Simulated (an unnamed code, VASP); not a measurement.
# How long does G₀W₀@PBE take for KCl?

The system is a crystal of composition KCl. A run at the G₀W₀@PBE level (2 atoms, 4×4×4 k mesh) needed 20 s in the unnamed code, on one NVIDIA H100 GPU and 2 threads of an AMD EPYC 7R13 (Zen 3).

Cell: 2 atoms, space group F-43m, edges of 4.960 Å, angles of 60°, 43.14 Å³ per atom. Single points, computed with the unnamed code. Settings: a 4×4×4 k mesh; no spin polarisation.

| Method | Basis | Gap (eV) | Pressure (GPa) | Correlation energy (eV/atom) | Wall time | Hardware | Notes |
| --- | --- | --- | --- | --- | --- | --- | --- |
| PBE | PAW, 420 eV | 4.78 | 0.3 | – | 0.83 s | 4 threads, Arm Neoverse N1 | also forces and stress |
| r²SCAN | PAW, 500 eV | 5.35 | 0.0 | – | 2.0 s | 4 threads, Arm Neoverse N1 | also forces and stress |
| HF | PAW, 420 eV | 12.35 | 1.2 | – | 35 s | 2 threads, Arm Neoverse V1 | also forces, stress and bands on a path |
| HSE06 | PAW, 420 eV | 6.02 | 0.1 | – | 16 s | 4 threads, Arm Neoverse V1 | also forces, stress and bands on a path |
| PBE0 | PAW, 420 eV | 6.77 | 0.1 | – | 42 s | 2 threads, Arm Neoverse V1 | also forces, stress, bands on a path and fields on a grid |
| RPA@PBE | norm-conserving potentials, 850 eV | – | – | −12.644 | 2.9 min | 1 × NVIDIA H100 + 2 threads, AMD EPYC 7R13 (Zen 3) | response to 215 eV, extrapolated; also fields on a grid |
| G₀W₀@HSE06 | PAW, 420 eV | 8.46 | – | – | 32 s | 1 × NVIDIA H100 + 2 threads, AMD EPYC 7R13 (Zen 3) | 473 empty bands; screening to 180 eV; contour deformation |
| G₀W₀@PBE | PAW, 420 eV | 7.83 | – | – | 20 s | 1 × NVIDIA H100 + 2 threads, AMD EPYC 7R13 (Zen 3) | 473 empty bands; screening to 180 eV; plasmon pole |
| G₀W₀@PBE0 | PAW, 420 eV | 8.68 | – | – | 32 s | 1 × NVIDIA H100 + 2 threads, AMD EPYC 7R13 (Zen 3) | 473 empty bands; screening to 180 eV; contour deformation |

No ratio to PBE is drawn for the higher levels, since the runs differ in hardware or settings. The gap is 1.24 eV wider with HSE06 than with PBE. The 8.46 eV of G₀W₀@HSE06 is a quasiparticle gap; its starting point has 6.02 eV.

The cell is the same as above. Single points, run with VASP 6.6.1. Settings: no spin polarisation.

| Method | Basis | k mesh | Gap (eV) | Pressure (GPa) | Notes |
| --- | --- | --- | --- | --- | --- |
| PBE | PAW (Cl, K_sv), 520 eV | 4×4×4 | 4.77 | 0.3 |  |
| r²SCAN | PAW (Cl, K_sv), 520 eV | 4×4×4 | 5.35 | 0.0 |  |
| HF | PAW (Cl, K_sv), 520 eV | 4×4×4 | 12.36 | 1.2 |  |
| HSE06 | PAW (Cl, K_sv), 520 eV | 4×4×4 | 6.02 | 0.2 |  |
| G₀W₀@PBE | PAW (Cl_GW, K_sv_GW), 500 eV | 6×6×6 | 7.63 | – | 148 bands; screening to 80 eV; PRECFOCK = Fast |

The gap is 1.25 eV wider with HSE06 than with PBE. The 7.63 eV of G₀W₀@PBE is a quasiparticle gap; its starting point has 4.78 eV. r²SCAN, HF and HSE06 include a first step with PBE.

The starting cell is the same as above. Relaxation of cell and atoms, computed with the unnamed code. Settings: plane waves to 420 eV with PAW; a 4×4×4 k mesh; no spin polarisation. HSE06 took 40 s on 2 threads of an Arm Neoverse V1. Result: relaxed volume 43.67 Å³/atom, gap 6.00 eV.

Starting cell: 2 atoms, space group F-43m, edges of 4.997 Å, angles of 60°, 44.13 Å³ per atom. Relaxations of cell and atoms, computed with VASP 6.6.1. Settings: plane waves to 600 eV with PAW (Cl, K_sv); a 6×6×6 k mesh; no spin polarisation. Hardware for each run: 1 MPI rank on an Intel Xeon 6975P-C (Granite Rapids).

| Method | Relaxed volume (Å³/atom) | Gap (eV) |
| --- | --- | --- |
| LDA | 39.14 | 4.62 |
| r²SCAN | 43.23 | 5.35 |

The cell relaxes to 43.23 Å³ per atom with r²SCAN, against 39.14 with LDA. r²SCAN includes a first step with PBE.

Each step of the r²SCAN (VASP, relaxation) run was launched with `mpirun -np 1 vasp_std > vasp.out`.

Each time is the wall time of a single run on a shared host, where other jobs can slow it. Other jobs may have used the GPU too. The unnamed code was a development build of December 2026, and later builds may differ in speed. Gaps are read on the k mesh, which can miss the band edges. The results hold for the settings shown, and need not be converged.
